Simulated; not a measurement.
How long does CCSD(T) take for Ta3P3?

Ta3P3 has 6 atoms, and is taken here as neutral and with spin multiplicity 1. A run at the CCSD(T)/def2-SVP level (150 basis functions) finished in 81 s, on 4 threads of an Arm Neoverse V1, building on an earlier run.

Neighbour distances: Ta–Ta 2.48 to 2.67 Å, Ta–P 2.32 to 2.59 Å, P–P 2.14 Å. Single points, computed with an electronic-structure code. Settings: no search from other starts; core potential; started from an earlier run. Hardware for each run: 4 threads of an Arm Neoverse V1.

Method     Basis                      Energy (hartree)  Correlation energy (hartree)  HOMO–LUMO gap (eV)  Dipole (D)  Wall time  Notes
PBE-D4     def2-TZVP (231 functions)  −1194.80071       –                             0.87                5.82        6.0 s      also forces
r²SCAN-D4  def2-TZVP (231 functions)  −1195.13067       –                             1.02                –           12 s
PBE0-D4    def2-TZVP (231 functions)  −1194.69748       –                             2.23                –           11 s
ωB97M-V    def2-TZVP (231 functions)  −1194.73210       –                             5.59                –           40 s
B2PLYP     def2-TZVP (231 functions)  −1194.40805       –                             –                   –           19 s       15 frozen orbitals
CCSD(T)    def2-SVP (150 functions)   −1192.18037       −1.37127                      –                   –           81 s       15 frozen orbitals

No ratio to PBE-D4/def2-TZVP is drawn for the higher levels, since the runs differ in settings. The T1 diagnostic reaches 0.057, so coupled cluster is less dependable here than usual.

The CCSD(T)/def2-SVP run was launched with:
    dft run in.yaml --threads 4 --pin off --events-out ev --progress --plain --max-ram 4787MiB

Each time is the wall time of a single run on a host shared with other jobs, which makes it rough. The program was a development build of December 2026, and later builds may differ in speed. The results hold for the settings shown, and need not be converged.
